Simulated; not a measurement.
# C3H10AlO at 2 levels of theory: results, times and hardware

C3H10AlO has 15 atoms, and is taken here with a charge of +1 and with spin multiplicity 1. A run at the r²SCAN-D4/def2-SVP level (124 basis functions) took 2.2 s, on 2 threads of an Arm Neoverse V1. Every run below took under ten seconds.

Neighbour distances include: Al–O 1.84 Å, Al–C 2.21 Å, C–C 1.36 to 1.47 Å, Al–H 1.53 to 1.54 Å. Single points, computed with an electronic-structure code. Each run used 2 threads of an Arm Neoverse V1.

| Method | Basis | Energy (hartree) | Wall time | Notes |
| --- | --- | --- | --- | --- |
| r²SCAN-D4 | def2-SVP (124 functions) | −437.38135 | 2.2 s | no search from other starts |
| HF | STO-3G (39 functions) | −430.75409 | 0.18 s |  |

No cost ratio is given, since the runs differ in settings.

The r²SCAN-D4/def2-SVP run was launched with `dft run input.yaml --threads 2 --pin off --max-ram 4350MiB --events-out events.jsonl --progress --plain --runs-dir runs`.

Times are wall-clock times, each measured once on a host shared with other jobs, which makes it rough. The program was a development build of December 2026, and later builds may differ in speed. Unless noted, its times include a search for a lower state from other starts. The results hold for the settings shown, and need not be converged.
